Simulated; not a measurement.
# The cost of calculations on BSiNH5

BSiNH5 has 8 atoms, and is taken here with a charge of +1 and with spin multiplicity 1. A run at the CCSD(T)/def2-TZVPP level (174 basis functions) took 20 s, on 2 threads of an Arm Neoverse V2. Every run below took under a minute.

Neighbour distances include: Si–N 1.72 Å, B–Si 2.14 Å, B–N 1.36 Å, Si–H 1.47 to 1.68 Å. Single points, computed with an electronic-structure code. Settings: def2-TZVPP (174 functions). Each run used 2 threads of an Arm Neoverse V2.
- PBE-D4: 1.6 s; energy −371.61634 hartree
- r²SCAN-D4: 3.2 s; energy −371.80364 hartree
- B3LYP-D4: 2.3 s; energy −371.91647 hartree
- PBE0-D4: 2.2 s; energy −371.65744 hartree, HOMO–LUMO gap 8.21 eV
- ωB97M-V: 7.0 s; energy −371.81757 hartree
- CCSD(T) (7 frozen orbitals): 20 s; energy −371.25458 hartree, correlation energy −0.46683 hartree

On like hardware and at like settings, r²SCAN-D4 took about 2.1 times as long as PBE-D4, ωB97M-V about 4.5 times and CCSD(T) about 13 times.

The CCSD(T) run was launched with `dft run in.yaml --threads 2 --pin off --events-out ev --progress --plain --max-ram 4352MiB`.

Times are wall-clock times, each measured once on a host shared with other jobs, which makes it rough. The times of the program are those of a development build of December 2026. Unless noted, its times include a search for a lower state from other starts. Results belong to these settings; their convergence is not shown here.
